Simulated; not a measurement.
# InP: results and run times by method

The system is a periodic cell of composition InP. A run at the HSE06 level (128 atoms, 1×1×1 shifted k mesh) needed 4.4 min, on one NVIDIA GB300 GPU and 8 threads of an Arm Neoverse V2. Every run below took under five minutes.

Cell: 128 atoms, space group F-43m, edges of 16.626 Å, angles of 60°, 25.39 Å³ per atom. Single points with forces, populations and analysis of states, computed with an electronic-structure code. Settings: a 1×1×1 shifted k mesh; no spin polarisation; symmetry off.

| Method | Basis | Gap (eV) | Largest force (eV/Å) | Wall time | Hardware |
| --- | --- | --- | --- | --- | --- |
| PBE | PAW, 420 eV | 1.19 | 0.009 | 1.9 min | 1 × NVIDIA H100 + 2 threads, AMD EPYC 7R13 (Zen 3) |
| r²SCAN | PAW, 500 eV | 1.58 | 0.012 | 54 s | 1 × NVIDIA GB300 + 8 threads, Arm Neoverse V2 |
| HSE06 | PAW, 420 eV | 1.96 | 0.009 | 4.4 min | 1 × NVIDIA GB300 + 8 threads, Arm Neoverse V2 |

No ratio to PBE is drawn for r²SCAN or HSE06, since the runs differ in hardware or settings. The gap is 0.77 eV wider with HSE06 than with PBE.

The HSE06 run was launched with `dft run in.yaml --threads 8 --pin off --max-ram 118750MiB --runs-dir r --events-out ev --progress --plain --backend cuda --devices 0,`.

Times are wall-clock times, each measured once on a host shared with other jobs, which makes it rough. Other jobs may have used the GPU too. The times of the program are those of a development build of December 2026. Gaps are read on the k mesh, which can miss the band edges. Results belong to these settings; their convergence is not shown here.
